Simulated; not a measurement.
# C2H7Te at 3 levels of theory: results, times and hardware

C2H7Te (SMILES CC[TeH2+]) has 10 atoms, and is taken here with a charge of +1 and with spin multiplicity 1. A run at the CCSD(T)/def2-TZVP level (154 basis functions) finished in 39 s, on 2 threads of an Arm Neoverse V1.

Neighbour distances: C–Te 2.20 Å, C–C 1.51 Å, Te–H 1.67 Å, C–H 1.10 Å. Single points, computed with an electronic-structure code. Settings: core potential. Each run used 2 threads of an Arm Neoverse V1.
- PBE0 (def2-TZVPD, 196 functions; also forces): 5.7 s; energy −348.09136 hartree, HOMO–LUMO gap 7.35 eV
- CCSD(T) (def2-TZVP, 154 functions; 6 frozen orbitals): 39 s; energy −347.40549 hartree, correlation energy −0.84491 hartree

No ratio is drawn from the two times, since the runs differ in settings.

Another geometry was used too. Neighbour distances: C–Te 2.20 Å, C–C 1.52 Å, Te–H 1.63 Å, C–H 1.09 Å. Single point, computed with an electronic-structure code. Settings: def2-SVP (89 functions); no search from other starts; core potential. r²SCAN-D4 took 1.5 s on 2 threads of an Arm Neoverse V1. Result: energy −348.13104 hartree.

The CCSD(T)/def2-TZVP run was launched with `dft run input.yaml --threads 2 --pin off --max-ram 4350MiB --events-out events.jsonl --progress --plain --runs-dir runs`.

Times are wall-clock times, each measured once on a host shared with other jobs, which makes it rough. The times of the program are those of a development build of December 2026. Unless noted, its times include a search for a lower state from other starts. The results hold for the settings shown, and need not be converged.
